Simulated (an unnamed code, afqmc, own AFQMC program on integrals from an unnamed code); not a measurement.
What PBE and CCSD(T) cost for HfB

HfB has 2 atoms, and is taken here as neutral and with spin multiplicity 8, which need not be its ground state. A run at the CCSD(T)/def2-QZVPP level (138 basis functions) needed 46 s in the unnamed code, on one NVIDIA H100 GPU and 2 threads of an AMD EPYC 7R13 (Zen 3).

Neighbour distances: Hf–B 2.14 Å. Single points, computed with the unnamed code. Settings: def2-QZVPP (138 functions); unrestricted; core potential.

Method   Energy (hartree)  Correlation energy (hartree)  Wall time  Hardware                                            Notes
BLYP     −72.38415         –                             22 s       1 × NVIDIA H100 + 2 threads, AMD EPYC 7R13 (Zen 3)
PBE      −72.41613         –                             12 s       1 × NVIDIA H100 + 2 threads, AMD EPYC 7R13 (Zen 3)
B97M-V   −72.44562         –                             50 s       1 × NVIDIA H100 + 2 threads, AMD EPYC 7R13 (Zen 3)
r²SCAN   −72.46609         –                             25 s       1 × NVIDIA H100 + 2 threads, AMD EPYC 7R13 (Zen 3)
HF       −71.86080         –                             12 s       1 thread, AMD EPYC 7R13 (Zen 3)
B3LYP    −72.43612         –                             44 s       1 × NVIDIA H100 + 2 threads, AMD EPYC 7R13 (Zen 3)
PBE0     −72.39229         –                             16 s       1 × NVIDIA H100 + 2 threads, AMD EPYC 7R13 (Zen 3)
ωB97M-V  −72.32398         –                             44 s       1 × NVIDIA H100 + 2 threads, AMD EPYC 7R13 (Zen 3)
B2PLYP   −72.21741         –                             27 s       1 × NVIDIA H100 + 2 threads, AMD EPYC 7R13 (Zen 3)  5 frozen orbitals
CCSD(T)  −71.93465         −0.07385                      46 s       1 × NVIDIA H100 + 2 threads, AMD EPYC 7R13 (Zen 3)  5 frozen orbitals

No ratio to PBE is drawn for the higher levels, because of searches for a lower state.

The geometry is the same as above. Single point, run with afqmc (an in-house AFQMC program). Settings: def2-SVP (46 functions); unrestricted; 7 correlated electrons; integrals made beforehand. AFQMC/CISD (phaseless, with the CISD trial state; statistical error 0.11 millihartree) result: energy −71.87377 hartree.

The CCSD(T)/def2-QZVPP run was launched with:
    dft run in.yaml --threads 2 --pin off --events-out ev --progress --plain --max-ram 24576MiB --backend cuda --devices 0, --max-vram 18GiB

Times are wall-clock times, each measured once on a host shared with other jobs, which makes it rough. Other jobs may have used the GPU too. The unnamed code was a development build of December 2026, and later builds may differ in speed. Unless noted, its times include a search for a lower state from other starts. Results belong to these settings; their convergence is not shown here.
